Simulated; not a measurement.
# Timings for CH2KLiN: HF and r²SCAN

CH2KLiN has 6 atoms, and is taken here with a charge of −1 and with spin multiplicity 1. A run at the r²SCAN-D4/def2-SVPD level (95 basis functions) needed 4.2 s, on 1 thread of an Arm Neoverse V1.

Neighbour distances include: K–N 2.46 Å, K–C 2.61 Å, C–N 1.18 Å, Li–N 1.96 Å. Single points, run with an electronic-structure code. Each one ran with 1 thread of an Arm Neoverse V1.

| Method | Basis | Energy (hartree) | Wall time | Notes |
| --- | --- | --- | --- | --- |
| r²SCAN-D4 | def2-SVPD (95 functions) | −701.21471 | 4.2 s | no search from other starts |
| HF | STO-3G (30 functions) | −692.58096 | 0.18 s |  |

No ratio is drawn from the two times, since the runs differ in settings.

The r²SCAN-D4/def2-SVPD run was launched with `dft run input.yaml --threads 1 --pin off --max-ram 2610MiB --events-out events.jsonl --progress --plain --runs-dir runs`.

Each time is the wall time of a single run on a host shared with other jobs, which makes it rough. The program was a development build of December 2026, and later builds may differ in speed. Unless noted, its times include a search for a lower state from other starts. The results hold for the settings shown, and need not be converged.
